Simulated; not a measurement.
# How long does r²SCAN take for GdNiBi?

The system is a crystal of composition GdNiBi. A relaxation of cell and atoms at the r²SCAN level (3 atoms, 10×10×10 k mesh) needed 5.0 min, on 1 thread of an Arm Neoverse V2.

Starting cell: 3 atoms, space group F-43m, edges of 4.592 Å, angles of 60°, 22.83 Å³ per atom. Relaxations of cell and atoms, run with an electronic-structure code. Further output: populations. Settings: a 10×10×10 k mesh; spin-polarised.

| Method | Basis | Relaxed volume (Å³/atom) | Gap (eV) | Net moment (μB) | Wall time | Hardware |
| --- | --- | --- | --- | --- | --- | --- |
| PBE | PAW, 420 eV | 23.32 | 0.24 | 7.00 | 79 s | 1 thread, Intel Xeon 6975P-C (Granite Rapids) |
| r²SCAN | PAW, 500 eV | 22.80 | 0.19 | 7.00 | 5.0 min | 1 thread, Arm Neoverse V2 |

No cost ratio is given, since the runs differ in hardware and settings.

The r²SCAN run was launched with `dft run input.yaml --threads 1 --pin off --max-ram 2560MiB --backend cpu --events-out ev --progress --plain --runs-dir out`.

Times are wall-clock times, each measured once on a shared host, where other jobs can slow it. The times of the program are those of a development build of December 2026. With spin, its times can include a search for a lower state. Gaps are read on the k mesh, which can miss the band edges. Some runs may not have reached the lowest state. Results belong to these settings; their convergence is not shown here.
